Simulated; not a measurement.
Timings for C7H10MnO4P: PBE, MP2 and more

C7H10MnO4P has 23 atoms, and is taken here as neutral and with spin multiplicity 3, which need not be its ground state. A run at the MP2/def2-SVP level (253 basis functions) finished in 21 s, on 6 threads of an Intel Xeon at 2.7 GHz, building on an earlier run.

Neighbour distances include: Mn–P 2.39 Å, Mn–C 1.83 to 2.00 Å, C–P 1.84 Å, C–O 1.16 Å. Single points, computed with an electronic-structure code. Settings: unrestricted; no search from other starts. Each one ran with 6 threads of an Intel Xeon at 2.7 GHz.

Method      Basis                     Energy (hartree)  Correlation energy (hartree)  Wall time  Notes
PBE-D4      def2-SVP (253 functions)  −2064.37503       –                             7.0 s      started from an earlier run
r²SCAN-D4   def2-SVP (253 functions)  −2065.03168       –                             13 s       started from an earlier run
HF          STO-3G (92 functions)     −2037.34329       –                             11 s
BHLYP-D4    def2-SVP (253 functions)  −2064.92108       –                             21 s       started from an earlier run
PBE0-D4     def2-SVP (253 functions)  −2064.35753       –                             14 s       started from an earlier run
r²SCAN0-D4  def2-SVP (253 functions)  −2064.84400       –                             20 s       started from an earlier run
MP2         def2-SVP (253 functions)  −2062.25192       −2.25165                      21 s       21 frozen orbitals; started from an earlier run

No ratio to PBE-D4/def2-SVP is drawn for the higher levels, because of a start from an earlier run. ⟨S²⟩ of the unrestricted determinant reaches 3.92, against 2.00 for a pure spin state.

The MP2/def2-SVP run was launched with:
    dft run in.yaml --threads 6 --pin off --events-out ev --progress --plain --max-ram 7833MiB

Times are wall-clock times, each measured once on a host shared with other jobs, which makes it rough. The program was a development build of December 2026, and later builds may differ in speed. Results belong to these settings; their convergence is not shown here.
